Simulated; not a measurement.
# What BLYP and CCSD(T) cost for CH8SSi2

CH8SSi2 (SMILES [SiH3]C[SiH2]S) has 12 atoms, and is taken here as neutral and with spin multiplicity 1. A run at the CCSD(T)/def2-TZVPP level (269 basis functions) needed 1.8 min, on 4 threads of an Arm Neoverse V1.

Neighbour distances include: Si–S 2.14 Å, Si–C 1.87 to 1.88 Å, S–H 1.34 Å, Si–H 1.48 to 1.49 Å. Single points, run with an electronic-structure code. Each one ran with 4 threads of an Arm Neoverse V1.

| Method | Basis | Energy (hartree) | Correlation energy (hartree) | HOMO–LUMO gap (eV) | Dipole (D) | Wall time | Notes |
| --- | --- | --- | --- | --- | --- | --- | --- |
| BLYP-D4 | def2-TZVPP (269 functions) | −1020.14945 | – | 5.44 | – | 2.2 s |  |
| revPBE-D4 | def2-TZVPP (269 functions) | −1019.99502 | – | 5.57 | – | 2.2 s |  |
| B97M-V | def2-TZVPP (269 functions) | −1019.93030 | – | 6.09 | – | 9.5 s |  |
| r²SCAN-D4 | def2-TZVPP (269 functions) | −1020.07119 | – | 6.14 | 1.39 | 5.5 s | also forces |
| HSE06-D4 | def2-TZVPP (269 functions) | −1019.72296 | – | 6.77 | – | 3.8 s |  |
| PBE0-D4 | def2-TZVPP (269 functions) | −1019.74743 | – | 7.54 | – | 3.5 s |  |
| r²SCANh-D4 | def2-TZVPP (269 functions) | −1020.06607 | – | 6.87 | – | 6.0 s |  |
| PBE-QIDH | def2-TZVPP (269 functions) | −1019.48072 | – | – | – | 6.0 s | 16 frozen orbitals |
| MP2 | def2-QZVPP (507 functions) | −1018.70036 | −0.65738 | – | – | 22 s | 16 frozen orbitals |
| RPA@PBE | def2-TZVPP (269 functions) | −1019.07790 | −1.12312 | – | – | 4.8 s | 16 frozen orbitals |
| CCSD(T) | def2-TZVPP (269 functions) | −1018.71826 | −0.70671 | – | – | 1.8 min | 16 frozen orbitals |

On like hardware and at like settings, PBE-QIDH/def2-TZVPP took about 2.7 times as long as BLYP-D4/def2-TZVPP, RPA@PBE/def2-TZVPP about 2.2 times and CCSD(T)/def2-TZVPP about 49 times. No ratio to BLYP-D4/def2-TZVPP is drawn for r²SCAN-D4/def2-TZVPP or MP2/def2-QZVPP, since the runs differ in settings.

The CCSD(T)/def2-TZVPP run was launched with `dft run in.yaml --threads 4 --pin off --events-out ev --progress --plain --max-ram 10444MiB`.

Times are wall-clock times, each measured once on a shared host, where other jobs can slow it. The program was a development build of December 2026, and later builds may differ in speed. Unless noted, its times include a search for a lower state from other starts. Results belong to these settings; their convergence is not shown here.
